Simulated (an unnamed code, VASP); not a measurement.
# CsSrF3: results and run times by method

The system is a crystal of composition CsSrF3. A relaxation of cell and atoms at the r²SCAN+rVV10 level (10 atoms, 4×4×4 k mesh) finished in 78 min in VASP, with 1 MPI rank on an Intel Xeon.

Starting cell: 10 atoms, space group R-3c, edges of 6.646 Å, angles of 60.6°, 21.02 Å³ per atom. Relaxation of cell and atoms, run with VASP 6.6.1. Settings: plane waves to 660 eV with PAW (Cs_sv, F, Sr_sv); a 4×4×4 k mesh; no spin polarisation. r²SCAN+rVV10 took 78 min with 1 MPI rank on an Intel Xeon. Result: relaxed volume 21.04 Å³/atom, gap 7.24 eV.

The time of r²SCAN+rVV10 includes a first relaxation with PBE, which took 15 min.

Starting cell: 10 atoms, space group R3c, edges of 6.803 Å, angles of 58.7°, 21.61 Å³ per atom. Relaxation of cell and atoms, computed with the unnamed code. Further output: fields on a grid. Settings: plane waves to 420 eV with PAW; a 4×4×4 k mesh; no spin polarisation; PBEsol. Result: relaxed volume 21.02 Å³/atom, gap 6.44 eV.

Each step of the r²SCAN+rVV10 run was launched with `mpirun -np 1 vasp_std > vasp.out`.

Each time is the wall time of a single run on a host shared with other jobs, which makes it rough. The unnamed code was a development build of December 2026. Gaps are read on the k mesh, which can miss the band edges. Results belong to these settings; their convergence is not shown here.
